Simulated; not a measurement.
# Si4O3 at 7 levels of theory: results, times and hardware

Si4O3 has 7 atoms, and is taken here as neutral and with spin multiplicity 1. A run at the CCSD(T)/def2-TZVP level (241 basis functions) took 72 s, on 4 threads of an Intel Xeon Platinum 8488C (Sapphire Rapids), building on an earlier run. Every run below took under five minutes.

Neighbour distances: Si–Si 2.33 to 2.65 Å, Si–O 1.67 to 2.03 Å. Single points, computed with an electronic-structure code. Settings: def2-TZVP (241 functions); no search from other starts; started from an earlier run. Hardware for each run: 4 threads of an Intel Xeon Platinum 8488C (Sapphire Rapids).

| Method | Energy (hartree) | Correlation energy (hartree) | HOMO–LUMO gap (eV) | Dipole (D) | Wall time | Notes |
| --- | --- | --- | --- | --- | --- | --- |
| PBE-D4 | −1383.12243 | – | 2.18 | 0.62 | 2.1 s | also forces |
| r²SCAN-D4 | −1383.69749 | – | 2.37 | – | 3.2 s |  |
| B3LYP-D4 | −1384.00235 | – | 3.34 | – | 2.9 s |  |
| HSE06-D4 | −1383.15948 | – | 2.91 | – | 3.0 s |  |
| PBE0-D4 | −1383.19409 | – | 3.64 | – | 3.7 s |  |
| RPA@PBE | −1382.18742 | −1.74560 | – | – | 4.1 s | 23 frozen orbitals |
| CCSD(T) | −1381.73741 | −1.19013 | – | – | 72 s | 23 frozen orbitals |

No ratio to PBE-D4 is drawn for the higher levels, since the runs differ in settings.

The CCSD(T) run was launched with `dft run in.yaml --threads 4 --pin off --events-out ev --progress --plain --max-ram 4787MiB`.

Times are wall-clock times, each measured once on a shared host, where other jobs can slow it. The times of the program are those of a development build of December 2026. Results belong to these settings; their convergence is not shown here.
